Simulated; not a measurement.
# Timings for C3H5FGe: r²SCAN, CCSD(T) and more

C3H5FGe (SMILES C#C[CH](F)[GeH3]) has 10 atoms, and is taken here as neutral and with spin multiplicity 1. A run at the CCSD(T)/def2-SVP level (113 basis functions) needed 36 s, on 2 threads of an Intel Xeon at 2.5 GHz (Skylake/Cascade Lake). Every run below took under a minute.

Neighbour distances include: Ge–C 1.99 Å, C–F 1.40 Å, C–C 1.22 to 1.45 Å, Ge–H 1.53 Å. Single points, run with an electronic-structure code. Hardware for each run: 2 threads of an Intel Xeon at 2.5 GHz (Skylake/Cascade Lake).

| Method | Basis | Energy (hartree) | Correlation energy (hartree) | Wall time | Notes |
| --- | --- | --- | --- | --- | --- |
| MP2 | def2-TZVPP (242 functions) | −2292.29290 | −0.98024 | 29 s | 13 frozen orbitals |
| CCSD(T) | def2-SVP (113 functions) | −2291.65654 | −0.86427 | 36 s | 13 frozen orbitals |

No cost ratio is given, since the runs differ in settings.

Another geometry was used too. Neighbour distances include: Ge–C 2.00 Å, C–F 1.40 Å, C–C 1.20 to 1.44 Å, Ge–H 1.49 Å. Single point, run with an electronic-structure code. Settings: def2-SVP (113 functions); no search from other starts. r²SCAN-D4 took 5.1 s on 2 threads of an Intel Xeon at 2.5 GHz (Skylake/Cascade Lake). Result: energy −2293.52171 hartree, HOMO–LUMO gap 5.96 eV.

The CCSD(T)/def2-SVP run was launched with `dft run input.yaml --threads 2 --pin off --max-ram 5220MiB --events-out events.jsonl --progress --plain --runs-dir runs`.

Times are wall-clock times, each measured once on a shared host, where other jobs can slow it. The times of the program are those of a development build of December 2026. Unless noted, its times include a search for a lower state from other starts. The results hold for the settings shown, and need not be converged.
